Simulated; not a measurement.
# Ga4S5 at 3 levels of theory: results, times and hardware

Ga4S5 has 9 atoms, and is taken here with a charge of +1 and with spin multiplicity 2. A run at the PBE0-D4/def2-SVP level (218 basis functions) needed 18 s, on 4 threads of an Arm Neoverse V2. Every run below took under a minute.

Neighbour distances: Ga–S 2.15 to 2.40 Å, S–S 2.12 Å. Single points, computed with an electronic-structure code. Settings: def2-SVP (218 functions); unrestricted; no search from other starts. Each run used 4 threads of an Arm Neoverse V2.
- PBE-D4 (started from an earlier run): 8.5 s; energy −9686.84875 hartree
- revPBE-D4 (started from an earlier run): 7.5 s; energy −9687.95360 hartree
- PBE0-D4: 18 s; energy −9687.13800 hartree

No ratio to PBE-D4 is drawn for PBE0-D4, since the runs differ in settings.

The PBE0-D4 run was launched with `dft run in.yaml --threads 4 --pin off --events-out ev --progress --plain --max-ram 6963MiB`.

Times are wall-clock times, each measured once on a shared host, where other jobs can slow it. The program was a development build of December 2026, and later builds may differ in speed. Results belong to these settings; their convergence is not shown here.
